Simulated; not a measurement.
# How long does r²SCAN take for Th4Ge4?

The system is a slab of composition Th4Ge4. A run at the r²SCAN level (8 atoms, 8×8×1 k mesh) took 58 s, on 2 threads of an Arm Neoverse V2. Every run below took under a minute.

Cell: 8 atoms, edges of 4.252, 4.252 and 24.020 Å, angles of 90°. Single points with forces and stress, run with an electronic-structure code. Settings: an 8×8×1 k mesh; no spin polarisation. Each one ran with 2 threads of an Arm Neoverse V2.
- PBE (plane waves to 420 eV with PAW): 18 s; no gap, largest force 0.453 eV/Å
- PBEsol (plane waves to 420 eV with PAW): 12 s; no gap, largest force 0.667 eV/Å
- r²SCAN (plane waves to 500 eV with PAW; also fields on a grid): 58 s; no gap, largest force 0.385 eV/Å

No ratio to PBE is drawn for r²SCAN, since the runs differ in settings.

The r²SCAN run was launched with `dft run input.yaml --threads 2 --pin off --max-ram 4096MiB --backend cpu --events-out ev --progress --plain --runs-dir out`.

Each time is the wall time of a single run on a shared host, where other jobs can slow it. The program was a development build of December 2026, and later builds may differ in speed. The results hold for the settings shown, and need not be converged.
